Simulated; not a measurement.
What HF and r²SCAN cost for CH5AlCaO

CH5AlCaO has 9 atoms, and is taken here as neutral and with spin multiplicity 1. A run at the r²SCAN-D4/def2-SVP level (95 basis functions) needed 2.1 s, on 2 threads of an Arm Neoverse V2.

Neighbour distances include: Ca–Al 2.72 Å, Ca–O 2.55 Å, Al–O 1.91 Å, Al–C 1.98 Å. No bond of normal length joins CH4AlCaO and H, which come within 0.93 Å. Single points, computed with an electronic-structure code. Each one ran with 2 threads of an Arm Neoverse V2.

Method     Basis                    Energy (hartree)  Wall time  Notes
r²SCAN-D4  def2-SVP (95 functions)  −1035.80898       2.1 s      no search from other starts
HF         STO-3G (37 functions)    −1022.92850       0.16 s

No ratio is drawn from the two times, since the runs differ in settings.

The r²SCAN-D4/def2-SVP run was launched with:
    dft run input.yaml --threads 2 --pin off --max-ram 4350MiB --events-out events.jsonl --progress --plain --runs-dir runs

Each time is the wall time of a single run on a host shared with other jobs, which makes it rough. The times of the program are those of a development build of December 2026. Unless noted, its times include a search for a lower state from other starts. The results hold for the settings shown, and need not be converged.
